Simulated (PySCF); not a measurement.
# How long does PBE0 take for C5H7O?

C5H7O (SMILES CC1=CC=[O+]C1) has 13 atoms, and is taken here with a charge of +1 and with spin multiplicity 1. An NMR calculation at the PBE0/pcSseg-1 level (137 basis functions) finished in 16 s in PySCF, on 1 thread of an Arm Neoverse N1.

Neighbour distances: C–O 1.29 to 1.43 Å, C–C 1.38 to 1.48 Å, C–H 1.09 to 1.10 Å. NMR calculation, computed with PySCF 2.14.0 (with in-house routines). Settings: pcSseg-1 (137 functions); density fitting. PBE0 took 16 s on 1 thread of an Arm Neoverse N1. Result: mean C shielding 48.3 ppm, mean H shielding 25.68 ppm, HOMO–LUMO gap 5.83 eV.

The geometry is the same as above. Single point, computed with PySCF 2.14.0 (with in-house routines). Settings: def2-TZVP (228 functions); density fitting; continuum solvent, acetone. ωB97X-D3(BJ) took 18 s on 1 thread of an Arm Neoverse N1. Result: energy −269.97921 hartree, HOMO–LUMO gap 10.33 eV.

Each time is the wall time of a single run on a host shared with other jobs, which makes it rough. The results hold for the settings shown, and need not be converged.
